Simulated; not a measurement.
# How long does CCSD(T) take for BSiH6F?

BSiH6F has 9 atoms, and is taken here as neutral and with spin multiplicity 1. A run at the CCSD(T)/def2-TZVPP level (188 basis functions) finished in 45 s, on 2 threads of an Arm Neoverse V1. Every run below took under a minute.

Neighbour distances include: B–Si 2.12 Å, B–F 1.65 Å, Si–H 1.49 Å, F–H 1.10 Å. The geometry comes from a search for a transition state. Single points, run with an electronic-structure code. Each run used 2 threads of an Arm Neoverse V1.

| Method | Basis | Energy (hartree) | Correlation energy (hartree) | HOMO–LUMO gap (eV) | Wall time | Notes |
| --- | --- | --- | --- | --- | --- | --- |
| LDA | def2-TZVPP (188 functions) | −415.65238 | – | – | 1.2 s |  |
| PBE-D4 | def2-TZVPP (188 functions) | −417.49412 | – | – | 2.0 s |  |
| B97M-V | def2-TZVPP (188 functions) | −417.68266 | – | – | 9.0 s |  |
| r²SCAN-D4 | def2-TZVPP (188 functions) | −417.69907 | – | – | 4.2 s |  |
| HF | STO-3G (25 functions) | −411.38785 | – | – | 0.10 s |  |
| B3LYP-D4 | def2-TZVPP (188 functions) | −417.82737 | – | – | 2.8 s |  |
| PBE0-D4 | def2-TZVPP (188 functions) | −417.52917 | – | 7.25 | 2.7 s |  |
| ωB97M-V | def2-TZVPP (188 functions) | −417.70061 | – | – | 9.0 s |  |
| PBE-QIDH | def2-TZVPP (188 functions) | −417.42179 | – | – | 4.8 s | 7 frozen orbitals |
| MP2 | def2-QZVPP (364 functions) | −417.11089 | −0.57992 | – | 18 s | 7 frozen orbitals |
| RPA@PBE | def2-TZVPP (188 functions) | −417.40434 | −0.93286 | – | 4.5 s | 7 frozen orbitals |
| CCSD(T) | def2-TZVPP (188 functions) | −417.11137 | −0.59529 | – | 45 s | 7 frozen orbitals |

With matching settings and hardware, PBE-QIDH/def2-TZVPP took about 2.4 times as long as PBE-D4/def2-TZVPP, RPA@PBE/def2-TZVPP about 2.2 times and CCSD(T)/def2-TZVPP about 22 times. No ratio to PBE-D4/def2-TZVPP is drawn for MP2/def2-QZVPP, since the runs differ in settings.

The CCSD(T)/def2-TZVPP run was launched with `dft run in.yaml --threads 2 --pin off --events-out ev --progress --plain --max-ram 4352MiB`.

Each time is the wall time of a single run on a host shared with other jobs, which makes it rough. The times of the program are those of a development build of December 2026. Unless noted, its times include a search for a lower state from other starts. The results hold for the settings shown, and need not be converged.
